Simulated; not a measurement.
# What PBEsol and r²SCAN cost for Ni2PbSi2

The system is a crystal of composition Ni2PbSi2. A relaxation of cell and atoms at the r²SCAN level (5 atoms, 8×8×8 k mesh) needed 2.4 min, on 1 thread of an Arm Neoverse V1. Every run below took under five minutes.

Starting cell: 5 atoms, space group I4/mmm, edges of 5.405 Å, angles of 138.4°, 138.4° and 60.2°, 13.76 Å³ per atom. Relaxation of cell and atoms, computed with an electronic-structure code. Settings: plane waves to 500 eV with PAW; an 8×8×8 k mesh; no spin polarisation. r²SCAN took 2.4 min on 1 thread of an Arm Neoverse V1. Result: relaxed volume 15.67 Å³/atom, no gap.

Starting cell: 5 atoms, space group I4/mmm, edges of 5.524 Å, angles of 137.2°, 137.2° and 62.1°, 15.38 Å³ per atom. Relaxation of cell and atoms, run with an electronic-structure code. Settings: plane waves to 420 eV with PAW; a 12×12×12 k mesh; no spin polarisation. PBEsol took 2.0 min on 1 thread of an Arm Neoverse V2. Result: relaxed volume 15.38 Å³/atom, no gap.

The r²SCAN run was launched with `dft run input.yaml --threads 1 --pin off --max-ram 2560MiB --backend cpu --events-out ev --progress --plain --runs-dir out`.

Times are wall-clock times, each measured once on a host shared with other jobs, which makes it rough. The times of the program are those of a development build of December 2026. Results belong to these settings; their convergence is not shown here.
